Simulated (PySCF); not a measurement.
# Timings for C5H7FS: CAM-B3LYP and PBE0

C5H7FS (SMILES C#CCSC(C)F) has 14 atoms, and is taken here as neutral and with spin multiplicity 1. A TDDFT calculation at the PBE0/def2-SVPD level (206 basis functions) finished in 31 s in PySCF, on 1 thread of an Intel Xeon Platinum 8259CL (Cascade Lake). Every run below took under a minute.

Neighbour distances: C–S 1.83 to 1.84 Å, C–F 1.38 Å, C–C 1.20 to 1.51 Å, C–H 1.05 to 1.10 Å. TDDFT calculations with polarisability, computed with PySCF 2.14.0 (with in-house routines). Settings: def2-SVPD (206 functions); density fitting. Each run used 1 thread of an Intel Xeon Platinum 8259CL (Cascade Lake).

| Method | Lowest singlet excitation (eV) | HOMO–LUMO gap (eV) | Wall time | Notes |
| --- | --- | --- | --- | --- |
| CAM-B3LYP | 5.44 | 9.28 | 38 s | 6 singlets |
| PBE0 | 5.33 | 6.89 | 31 s | 6 singlets and 2 triplets |

No ratio is drawn from the two times, since the runs differ in settings.

Times are wall-clock times, each measured once on a host shared with other jobs, which makes it rough. Results belong to these settings; their convergence is not shown here.
